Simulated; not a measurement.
# C3H11BSSi at 2 levels of theory: results, times and hardware

C3H11BSSi (SMILES C[SiH2]CBSC) has 17 atoms, and is taken here as neutral and with spin multiplicity 3, which need not be its ground state. A run at the PBE0/def2-SVPD level (219 basis functions) took 18 s, on 4 threads of an Arm Neoverse V1. Every run below took under a minute.

Neighbour distances include: C–S 1.83 Å, B–S 1.79 Å, Si–C 1.89 to 1.91 Å, B–C 1.56 Å. Single point, computed with an electronic-structure code. Settings: def2-SVPD (219 functions); unrestricted. PBE0 took 18 s on 4 threads of an Arm Neoverse V1. Result: energy −832.58897 hartree.

Another geometry was used too. Neighbour distances include: C–S 1.83 Å, B–S 1.77 Å, Si–C 1.90 to 1.92 Å, B–C 1.56 Å. Single point, run with an electronic-structure code. Settings: def2-SVP (147 functions); unrestricted; no search from other starts. r²SCAN-D4 took 5.4 s on 4 threads of an Arm Neoverse V1. Result: energy −832.87308 hartree.

The PBE0/def2-SVPD run was launched with `dft run input.yaml --threads 4 --pin off --max-ram 7830MiB --events-out events.jsonl --progress --plain --runs-dir runs`.

Times are wall-clock times, each measured once on a host shared with other jobs, which makes it rough. The times of the program are those of a development build of December 2026. Unless noted, its times include a search for a lower state from other starts. Results belong to these settings; their convergence is not shown here.
